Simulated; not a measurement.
# Zr8O16F at 3 levels of theory: results, times and hardware

The system is a supercell of composition Zr8O16F. A run at the HSE06 level (25 atoms, 1×1×1 shifted k mesh) finished in 39 s, on 8 threads of an Arm Neoverse V2, building on an earlier run. Every run below took under a minute.

Cell: 25 atoms, edges of 7.358 Å, angles of 121°, 121° and 88.2°, 11.08 Å³ per atom. Single points with forces, run with an electronic-structure code. Settings: a 1×1×1 shifted k mesh; spin-polarised; total moment held. Each one ran with 8 threads of an Arm Neoverse V2.
- PBE (plane waves to 550 eV with PAW (an earlier set)): 4.8 s; gap 0.17 eV, largest force 0.011 eV/Å, net moment 1.00 μB
- r²SCAN (plane waves to 500 eV with PAW (an earlier set)): 8.7 s; gap 0.22 eV, largest force 0.106 eV/Å, net moment 1.00 μB
- HSE06 (plane waves to 420 eV with PAW (an earlier set); started from an earlier run; also populations, field gradients and analysis of states): 39 s; gap 0.85 eV, largest force 0.568 eV/Å, net moment 1.00 μB

No ratio to PBE is drawn for r²SCAN or HSE06, since the runs differ in settings. At one k point in this cell, the results of HSE06 may be off.

The HSE06 run was launched with `dft run input.yaml --threads 8 --pin off --max-ram 18841MiB --backend cpu --events-out ev --progress --plain --runs-dir out`.

Each time is the wall time of a single run on a shared host, where other jobs can slow it. The program was a development build of December 2026, and later builds may differ in speed. With spin, its times can include a search for a lower state. Gaps lie between the cell's highest filled and lowest empty level on the k mesh. The 1×1×1 mesh is coarse, and a denser one would cost more. Results belong to these settings; their convergence is not shown here.
